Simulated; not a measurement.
# The cost of calculations on GaH2S

GaH2S has 4 atoms, and is taken here as neutral and with spin multiplicity 2. A run at the CCSD(T)/def2-TZVPP level (118 basis functions) needed 14 s, on 2 threads of an Arm Neoverse V2. Every run below took under a minute.

Neighbour distances: Ga–S 2.58 Å, S–H 1.35 Å. Single points, computed with an electronic-structure code. Settings: def2-TZVPP (118 functions); unrestricted. Each one ran with 2 threads of an Arm Neoverse V2.

| Method | Energy (hartree) | Correlation energy (hartree) | Wall time | Notes |
| --- | --- | --- | --- | --- |
| PBE-D4 | −2323.75901 | – | 4.3 s |  |
| r²SCAN-D4 | −2324.17682 | – | 11 s |  |
| B3LYP-D4 | −2324.29791 | – | 3.1 s |  |
| PBE0-D4 | −2323.82620 | – | 3.2 s |  |
| ωB97M-V | −2324.08361 | – | 25 s |  |
| CCSD(T) | −2322.34631 | −0.42533 | 14 s | 14 frozen orbitals |

No ratio to PBE-D4 is drawn for the higher levels, because of different settings or searches for a lower state.

The CCSD(T) run was launched with `dft run in.yaml --threads 2 --pin off --events-out ev --progress --plain --max-ram 4352MiB`.

Times are wall-clock times, each measured once on a shared host, where other jobs can slow it. The program was a development build of December 2026, and later builds may differ in speed. Unless noted, its times include a search for a lower state from other starts. The results hold for the settings shown, and need not be converged.
